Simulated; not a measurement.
# C5H3ClN2: results and run times by method

C5H3ClN2 (SMILES C#Cn1nccc1Cl) has 11 atoms, and is taken here as neutral and with spin multiplicity 1. A run at the CCSD(T)/def2-SVP level (131 basis functions) finished in 40 s, on 2 threads of an Intel Xeon at 2.7 GHz. Every run below took under a minute.

Neighbour distances include: C–Cl 1.71 Å, N–N 1.36 Å, C–N 1.32 to 1.38 Å, C–C 1.21 to 1.42 Å. Single points, computed with an electronic-structure code. Each run used 2 threads of an Intel Xeon at 2.7 GHz.

| Method | Basis | Energy (hartree) | Correlation energy (hartree) | Wall time | Notes |
| --- | --- | --- | --- | --- | --- |
| MP2 | def2-TZVPP (301 functions) | −760.83504 | −1.35738 | 21 s | 12 frozen orbitals |
| CCSD(T) | def2-SVP (131 functions) | −760.15909 | −1.17813 | 40 s | 12 frozen orbitals |

No ratio is drawn from the two times, since the runs differ in settings.

Another geometry was used too. Neighbour distances include: C–Cl 1.71 Å, N–N 1.34 Å, C–N 1.31 to 1.37 Å, C–C 1.20 to 1.41 Å. Single point, run with an electronic-structure code. Settings: def2-SVP (131 functions); no search from other starts. r²SCAN-D4 took 3.0 s on 2 threads of an Intel Xeon at 2.7 GHz. Result: energy −761.35563 hartree, HOMO–LUMO gap 4.95 eV.

The CCSD(T)/def2-SVP run was launched with `dft run input.yaml --threads 2 --pin off --max-ram 5220MiB --events-out events.jsonl --progress --plain --runs-dir runs`.

Each time is the wall time of a single run on a host shared with other jobs, which makes it rough. The program was a development build of December 2026, and later builds may differ in speed. Unless noted, its times include a search for a lower state from other starts. The results hold for the settings shown, and need not be converged.
